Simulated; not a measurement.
# How long does HSE06 take for LiAuO2?

The system is a crystal of composition LiAuO2. A run at the HSE06 level (8 atoms, 4×4×4 k mesh) needed 7.0 min, on 4 threads of an AMD EPYC (Zen 3).

Cell: 8 atoms, space group C2/c, edges of 5.785, 5.785 and 5.333 Å, angles of 113°, 113° and 39.7°, 12.96 Å³ per atom. Single points with forces, stress and bands on a path, computed with an electronic-structure code. Settings: no spin polarisation. Hardware for each run: 4 threads of an AMD EPYC (Zen 3).
- PBE (plane waves to 420 eV with PAW; 8×8×6 mesh): 25 s; gap 1.30 eV, pressure 4.0 GPa, largest force 0.260 eV/Å
- r²SCAN (plane waves to 500 eV with PAW; 8×8×6 mesh): 40 s; gap 1.63 eV, pressure 0.0 GPa, largest force 0.000 eV/Å
- HSE06 (plane waves to 420 eV with PAW; 4×4×4 mesh): 7.0 min; gap 3.06 eV, pressure −1.8 GPa, largest force 0.335 eV/Å
- PBE0 (plane waves to 420 eV with PAW; 4×4×4 mesh): 6.3 min; gap 3.82 eV, pressure −1.9 GPa, largest force 0.338 eV/Å

No ratio to PBE is drawn for r²SCAN, HSE06 or PBE0, since the runs differ in settings.

Starting cell: 8 atoms, space group C2/c, edges of 5.840, 5.840 and 5.362 Å, angles of 113.3°, 113.3° and 41°, 13.61 Å³ per atom. Relaxation of cell and atoms, run with an electronic-structure code. Settings: plane waves to 500 eV with PAW; a 6×6×6 k mesh; no spin polarisation. r²SCAN took 2.1 min on 4 threads of an AMD EPYC (Zen 3). Result: relaxed volume 12.96 Å³/atom, gap 1.63 eV.

The HSE06 run was launched with `dft run input.yaml --threads 4 --pin off --max-ram 5529MiB --backend cpu --events-out ev --progress --plain --runs-dir out`.

Times are wall-clock times, each measured once on a host shared with other jobs, which makes it rough. The program was a development build of December 2026, and later builds may differ in speed. Gaps are read on the k mesh, which can miss the band edges. Results belong to these settings; their convergence is not shown here.
